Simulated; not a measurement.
Timings for CHAlCaFO: HF and r²SCAN

CHAlCaFO has 6 atoms, and is taken here with a charge of −1 and with spin multiplicity 1. A run at the r²SCAN-D4/def2-SVPD level (125 basis functions) needed 3.6 s, on 2 threads of an Arm Neoverse V1. Every run below took under ten seconds.

Neighbour distances include: Ca–Al 2.93 Å, Ca–O 2.83 Å, Ca–C 2.30 Å, Al–F 1.78 Å. Single points, run with an electronic-structure code. Hardware for each run: 2 threads of an Arm Neoverse V1.

Method     Basis                      Energy (hartree)  Wall time  Notes
r²SCAN-D4  def2-SVPD (125 functions)  −1133.35086       3.6 s      no search from other starts
HF         STO-3G (38 functions)      −1118.64005       0.22 s

No cost ratio is given, since the runs differ in settings.

The r²SCAN-D4/def2-SVPD run was launched with:
    dft run input.yaml --threads 2 --pin off --max-ram 4350MiB --events-out events.jsonl --progress --plain --runs-dir runs

Times are wall-clock times, each measured once on a shared host, where other jobs can slow it. The program was a development build of December 2026, and later builds may differ in speed. Unless noted, its times include a search for a lower state from other starts. The results hold for the settings shown, and need not be converged.
